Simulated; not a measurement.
# Hf32GeO63: results and run times by method

The system is a supercell of composition Hf32GeO63 with a charge of −1 per cell. A run at the HSE06 level (96 atoms, 1×1×1 shifted k mesh) took 1.8 min, on one NVIDIA GB200 GPU and 8 threads of an Arm Neoverse V2. Every run below took under five minutes.

Cell: 96 atoms, edges of 10.192, 10.353 and 10.541 Å, angles of 90°, 99.6° and 90°, 11.42 Å³ per atom. Single points with forces, populations and analysis of states, computed with an electronic-structure code. Settings: a 1×1×1 shifted k mesh; spin-polarised; symmetry off. Each one ran with one NVIDIA GB200 GPU and 8 threads of an Arm Neoverse V2.

| Method | Basis | Gap (eV) | Largest force (eV/Å) | Net moment (μB) | Wall time |
| --- | --- | --- | --- | --- | --- |
| r²SCAN | PAW, 500 eV | 1.06 | 0.313 | 1.00 | 10 s |
| HSE06 | PAW, 420 eV | 1.57 | 0.209 | 1.00 | 1.8 min |

No cost ratio is given, since the runs differ in settings.

The HSE06 run was launched with `dft run in.yaml --threads 8 --pin off --max-ram 118750MiB --runs-dir r --events-out ev --progress --plain --backend cuda --devices 0, --max-vram 170GiB`.

Each time is the wall time of a single run on a host shared with other jobs, which makes it rough. Other jobs may have used the GPU too. The program was a development build of December 2026, and later builds may differ in speed. With spin, its times can include a search for a lower state. Gaps lie between the cell's highest filled and lowest empty level on the k mesh. Results belong to these settings; their convergence is not shown here.
